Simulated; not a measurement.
The cost of calculations on TiV

The system is a crystal of composition TiV. A relaxation of cell and atoms at the r²SCAN level (2 atoms, 20×20×14 k mesh) needed 13 min, on 1 thread of an Intel Xeon Platinum 8488C (Sapphire Rapids).

Starting cell: 2 atoms, space group P4/mmm, edges of 2.876, 2.876 and 3.770 Å, angles of 90°, 15.59 Å³ per atom. Relaxation of cell and atoms, computed with an electronic-structure code. Further output: populations. Settings: plane waves to 500 eV with PAW; a 20×20×14 k mesh; spin-polarised. r²SCAN took 13 min on 1 thread of an Intel Xeon Platinum 8488C (Sapphire Rapids). Result: relaxed volume 16.24 Å³/atom, no gap, net moment 2.89 μB.

Starting cell: 2 atoms, space group P4/mmm, edges of 2.850, 2.850 and 3.876 Å, angles of 90°, 15.74 Å³ per atom. Relaxation of cell and atoms, run with an electronic-structure code. Settings: plane waves to 420 eV with PAW; a 14×14×12 k mesh; no spin polarisation. PBE took 1.9 min on 1 thread of an Arm Neoverse V1. Result: relaxed volume 15.23 Å³/atom, no gap.

The r²SCAN run was launched with:
    dft run input.yaml --threads 1 --pin off --max-ram 2560MiB --backend cpu --events-out ev --progress --plain --runs-dir out

Each time is the wall time of a single run on a shared host, where other jobs can slow it. The times of the program are those of a development build of December 2026. With spin, its times can include a search for a lower state. Some runs may not have reached the lowest state. Results belong to these settings; their convergence is not shown here.
